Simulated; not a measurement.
# The cost of calculations on WHSF5

WHSF5 has 8 atoms, and is taken here with a charge of +1 and with spin multiplicity 2. A run at the CCSD(T)/def2-SVP level (125 basis functions) took 14 s, on one NVIDIA H100 GPU and 2 threads of an AMD EPYC 7R13 (Zen 3), building on an earlier run. Every run below took under a minute.

Neighbour distances: W–S 2.39 Å, W–F 1.86 to 1.89 Å, S–H 1.36 Å. Single points, computed with an electronic-structure code. Settings: unrestricted; no search from other starts; core potential.

| Method | Basis | Energy (hartree) | Correlation energy (hartree) | Wall time | Hardware | Notes |
| --- | --- | --- | --- | --- | --- | --- |
| PBE-D4 | def2-TZVP (238 functions) | −964.64940 | – | 7.0 s | 2 threads, AMD EPYC 7R13 (Zen 3) | started from an earlier run |
| PBE0-D4 | def2-TZVP (238 functions) | −964.57612 | – | 14 s | 2 threads, AMD EPYC 7R13 (Zen 3) |  |
| ωB97X-V | def2-TZVP (238 functions) | −964.92371 | – | 26 s | 2 threads, AMD EPYC 7R13 (Zen 3) | started from an earlier run |
| CCSD(T) | def2-SVP (125 functions) | −962.40299 | −1.47544 | 14 s | 1 × NVIDIA H100 + 2 threads, AMD EPYC 7R13 (Zen 3) | 10 frozen orbitals; started from an earlier run |

No ratio to PBE-D4/def2-TZVP is drawn for PBE0-D4/def2-TZVP, ωB97X-V/def2-TZVP or CCSD(T)/def2-SVP, because of different hardware or settings or a start from an earlier run.

The CCSD(T)/def2-SVP run was launched with `dft run in.yaml --threads 2 --pin off --events-out ev --progress --plain --max-ram 32768MiB --backend cuda --devices 0, --max-vram 18GiB`.

Each time is the wall time of a single run on a host shared with other jobs, which makes it rough. Other jobs may have used the GPU too. The program was a development build of December 2026, and later builds may differ in speed. Results belong to these settings; their convergence is not shown here.
